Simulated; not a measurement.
# What HF and r²SCAN cost for GeP2H2

GeP2H2 (SMILES [P]=[GeH][PH-]) has 5 atoms, and is taken here with a charge of −1 and with spin multiplicity 2. A run at the r²SCAN-D4/def2-SVPD level (102 basis functions) needed 3.6 s, on 2 threads of an Intel Xeon 6975P-C (Granite Rapids).

Neighbour distances: Ge–P 2.18 to 2.22 Å, Ge–H 1.61 Å, P–H 1.37 Å. Single points, run with an electronic-structure code. Settings: unrestricted. Each one ran with 2 threads of an Intel Xeon 6975P-C (Granite Rapids).
- r²SCAN-D4 (def2-SVPD, 102 functions; no search from other starts): 3.6 s; energy −2760.40736 hartree
- HF (STO-3G, 38 functions): 1.9 s; energy −2726.51315 hartree

No cost ratio is given, since the runs differ in settings. The highest filled level lies above zero in at least one run, where the extra charge is then held only by the finite basis. ⟨S²⟩ of the unrestricted determinant reaches 1.39, against 0.75 for a pure spin state.

The r²SCAN-D4/def2-SVPD run was launched with `dft run input.yaml --threads 2 --pin off --max-ram 4350MiB --events-out events.jsonl --progress --plain --runs-dir runs`.

Times are wall-clock times, each measured once on a host shared with other jobs, which makes it rough. The program was a development build of December 2026, and later builds may differ in speed. Unless noted, its times include a search for a lower state from other starts. The results hold for the settings shown, and need not be converged.
